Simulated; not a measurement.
# C5H4F6: results and run times by method

C5H4F6 has 15 atoms, and is taken here with a charge of +1 and with spin multiplicity 2. A run at the PBE-QIDH/6-31++G** level (222 basis functions) finished in 64 s, on 4 threads of an AMD EPYC 7R13 (Zen 3).

Neighbour distances: C–F 1.33 to 1.37 Å, C–C 1.51 to 1.54 Å, C–H 1.09 Å. Single point with forces, run with an electronic-structure code. Settings: 6-31++G** (222 functions); unrestricted. PBE-QIDH (11 frozen orbitals) took 64 s on 4 threads of an AMD EPYC 7R13 (Zen 3). Result: energy −790.49122 hartree.

Another geometry was used too. Neighbour distances: C–F 1.29 to 1.44 Å, C–C 1.46 to 1.63 Å, C–H 1.06 to 1.13 Å. The geometry need not be a minimum. Single point with forces, computed with an electronic-structure code. Settings: def2-TZVPP (397 functions); unrestricted. RPBE took 13 s on one NVIDIA H100 GPU and 4 threads of an AMD EPYC 7R13 (Zen 3). Result: energy −791.84807 hartree.

The PBE-QIDH/6-31++G** run was launched with `dft run in.yaml --threads 4 --pin off --events-out ev --progress --plain --max-ram 66560MiB --backend cpu`.

Times are wall-clock times, each measured once on a shared host, where other jobs can slow it. Other jobs may have used the GPU too. The times of the program are those of a development build of December 2026. Unless noted, its times include a search for a lower state from other starts. The results hold for the settings shown, and need not be converged.
